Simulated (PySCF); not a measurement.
# What PBE0 and B3LYP cost for C8H13FN2

C8H13FN2 (SMILES C=NC1(C)C(=CN(C)C)C1F) has 24 atoms, and is taken here as neutral and with spin multiplicity 1. An NMR calculation at the B3LYP/pcSseg-1 level (252 basis functions) took 18 s in PySCF, on 2 threads of an AMD EPYC 9R45 (Zen 5). Every run below took under a minute.

Neighbour distances: C–F 1.36 Å, C–N 1.26 to 1.44 Å, C–C 1.34 to 1.53 Å, C–H 1.10 to 1.11 Å. NMR calculations, computed with PySCF 2.14.0 (with in-house routines). Settings: pcSseg-1 (252 functions); density fitting. Each one ran with 2 threads of an AMD EPYC 9R45 (Zen 5).
- B3LYP: 18 s; mean C shielding 99.8 ppm, mean H shielding 27.84 ppm, HOMO–LUMO gap 5.16 eV
- PBE0 (also field gradients): 20 s; mean C shielding 105.6 ppm, mean H shielding 27.71 ppm, HOMO–LUMO gap 5.61 eV

No cost ratio is given, since the runs differ in settings.

Times are wall-clock times, each measured once on a host shared with other jobs, which makes it rough. The results hold for the settings shown, and need not be converged.
